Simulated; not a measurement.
# CH5BOSi at 6 levels of theory: results, times and hardware

CH5BOSi has 9 atoms, and is taken here as neutral and with spin multiplicity 1. A run at the CCSD(T)/def2-TZVPP level (205 basis functions) took 3.0 min, on 2 threads of an AMD EPYC 7571. Every run below took under five minutes.

Neighbour distances include: Si–C 1.73 Å, B–Si 1.92 Å, B–O 1.35 Å, B–C 1.49 Å. No bond of normal length joins CH3BOSi and H2, which come within 3.19 Å. Single points, run with an electronic-structure code. Settings: def2-TZVPP (205 functions). Hardware for each run: 2 threads of an AMD EPYC 7571.

| Method | Energy (hartree) | Correlation energy (hartree) | HOMO–LUMO gap (eV) | Wall time | Notes |
| --- | --- | --- | --- | --- | --- |
| PBE-D4 | −430.35987 | – | – | 7.0 s |  |
| r²SCAN-D4 | −430.57474 | – | – | 11 s |  |
| B3LYP-D4 | −430.71827 | – | – | 9.0 s |  |
| PBE0-D4 | −430.39253 | – | 5.61 | 9.6 s |  |
| ωB97M-V | −430.59504 | – | – | 25 s |  |
| CCSD(T) | −429.94371 | −0.69906 | – | 3.0 min | 8 frozen orbitals |

With matching settings and hardware, r²SCAN-D4 took about 1.6 times as long as PBE-D4, ωB97M-V about 3.5 times and CCSD(T) about 25 times.

The CCSD(T) run was launched with `dft run in.yaml --threads 2 --pin off --events-out ev --progress --plain --max-ram 4352MiB`.

Times are wall-clock times, each measured once on a host shared with other jobs, which makes it rough. The times of the program are those of a development build of December 2026. Unless noted, its times include a search for a lower state from other starts. The results hold for the settings shown, and need not be converged.
